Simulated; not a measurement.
# What HF and r²SCAN cost for C4H6BF3O

C4H6BF3O (SMILES COC(=CCF)B(F)F) has 15 atoms, and is taken here as neutral and with spin multiplicity 1. A run at the r²SCAN-D4/def2-SVP level (156 basis functions) needed 2.4 s, on 4 threads of an Arm Neoverse V1. Every run below took under ten seconds.

Neighbour distances include: C–F 1.37 Å, C–O 1.37 to 1.41 Å, B–F 1.32 Å, C–C 1.35 to 1.49 Å. Single points, computed with an electronic-structure code. Each one ran with 4 threads of an Arm Neoverse V1.
- r²SCAN-D4 (def2-SVP, 156 functions; no search from other starts): 2.4 s; energy −555.03215 hartree
- HF (STO-3G, 51 functions): 0.33 s; energy −545.52882 hartree

No cost ratio is given, since the runs differ in settings.

The r²SCAN-D4/def2-SVP run was launched with `dft run input.yaml --threads 4 --pin off --max-ram 7830MiB --events-out events.jsonl --progress --plain --runs-dir runs`.

Times are wall-clock times, each measured once on a host shared with other jobs, which makes it rough. The times of the program are those of a development build of December 2026. Unless noted, its times include a search for a lower state from other starts. Results belong to these settings; their convergence is not shown here.
